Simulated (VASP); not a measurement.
# How long does HSE06 take for MgSnSi2O6?

The system is a crystal of composition MgSnSi2O6. A run at the HSE06 level (10 atoms, 3×3×3 k mesh) needed 19 min in VASP, with 1 MPI rank on an Intel Xeon.

Cell: 10 atoms, space group R-3, edges of 4.933, 4.933 and 5.942 Å, angles of 65.5°, 90° and 60°, 10.99 Å³ per atom. Single point with forces and stress, run with VASP 6.6.1. Settings: plane waves to 520 eV with PAW (Mg, O, Si, Sn_d); a 3×3×3 k mesh; no spin polarisation. HSE06 (PRECFOCK = Fast) took 19 min with 1 MPI rank on an Intel Xeon. Result: gap 1.49 eV, pressure 65.1 GPa, largest force 13.327 eV/Å.

The forces show that the atoms are well away from equilibrium. The time of HSE06 includes a first step with PBE, which took 39 s.

Another cell: 10 atoms, space group R-3, edges of 4.999, 4.999 and 6.023 Å, angles of 65.5°, 90° and 60°, 11.44 Å³ per atom. Single point with forces and stress, computed with VASP 6.6.1. Settings: plane waves to 660 eV with PAW (Mg, O, Si, Sn_d); a 6×6×6 k mesh; no spin polarisation. r²SCAN took 15 min with 1 MPI rank on an Intel Xeon. Result: gap 0.81 eV, pressure 51.1 GPa, largest force 11.681 eV/Å.

The forces show that the atoms are well away from equilibrium. The time of r²SCAN includes a first step with PBE, which took 4.7 min.

Each step of the HSE06 run was launched with `mpirun -np 1 vasp_std > vasp.out`.

Each time is the wall time of a single run on a host shared with other jobs, which makes it rough. Gaps are read on the k mesh, which can miss the band edges. The results hold for the settings shown, and need not be converged.
